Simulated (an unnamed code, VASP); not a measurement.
# The cost of calculations on OsZnO3

The system is a crystal of composition OsZnO3. A run at the r²SCAN level (5 atoms, 12×12×4 k mesh) took 15 min in VASP, with 1 MPI rank on an AMD EPYC 7R13 (Zen 3).

Starting cell: 5 atoms, space group P4/mmm, edges of 2.830, 2.830 and 10.127 Å, angles of 90°, 16.22 Å³ per atom. Relaxation of cell and atoms, computed with the unnamed code. Settings: plane waves to 420 eV with PAW; a 12×12×4 k mesh; no spin polarisation; PBE. Result: relaxed volume 16.14 Å³/atom, no gap.

Another cell: 5 atoms, space group P4/mmm, edges of 2.825, 2.825 and 10.113 Å, angles of 90°, 16.14 Å³ per atom. Single point with forces and stress, computed with VASP 6.6.1. Settings: plane waves to 660 eV with PAW (O, Os, Zn); a 12×12×4 k mesh; no spin polarisation. r²SCAN took 15 min with 1 MPI rank on an AMD EPYC 7R13 (Zen 3). Result: no gap, pressure −3.6 GPa, largest force 0.368 eV/Å.

The time of r²SCAN includes a first step with PBE, which took 4.2 min. A busy host probably lengthened the run of r²SCAN.

Each step of the r²SCAN run was launched with `mpirun -np 1 vasp_std > vasp.out`.

Times are wall-clock times, each measured once on a host shared with other jobs, which makes it rough. The unnamed code was a development build of December 2026. Results belong to these settings; their convergence is not shown here.
